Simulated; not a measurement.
# EuPd2As2: results and run times by method

The system is a periodic cell of composition EuPd2As2. A relaxation of cell and atoms at the r²SCAN level (5 atoms, 8×8×6 k mesh) finished in 4.8 min, on 8 threads of an Arm Neoverse V1. Every run below took under five minutes.

Starting cell: 5 atoms, edges of 4.349, 4.349 and 6.017 Å, angles of 111.1°, 111.1° and 90.1°, 19.58 Å³ per atom. Relaxations of cell and atoms, run with an electronic-structure code. Further output: populations. Settings: an 8×8×6 k mesh; spin-polarised.

| Method | Basis | Relaxed volume (Å³/atom) | Gap (eV) | Net moment (μB) | Wall time | Hardware | Notes |
| --- | --- | --- | --- | --- | --- | --- | --- |
| PBE | PAW, 420 eV | 19.71 | none | 6.76 | 58 s | 8 threads, Intel Xeon 6975P-C (Granite Rapids) |  |
| PBEsol | PAW, 420 eV | 18.68 | none | 6.74 | 96 s | 8 threads, Intel Xeon Platinum 8488C (Sapphire Rapids) | also fields on a grid |
| r²SCAN | PAW, 500 eV | 19.31 | none | 6.79 | 4.8 min | 8 threads, Arm Neoverse V1 |  |

No ratio to PBE is drawn for r²SCAN, since the runs differ in hardware and settings.

The r²SCAN run was launched with `dft run input.yaml --threads 8 --pin off --max-ram 14336MiB --backend cpu --events-out ev --progress --plain --runs-dir out`.

Times are wall-clock times, each measured once on a host shared with other jobs, which makes it rough. The program was a development build of December 2026, and later builds may differ in speed. Some runs may not have reached the lowest state. The results hold for the settings shown, and need not be converged.
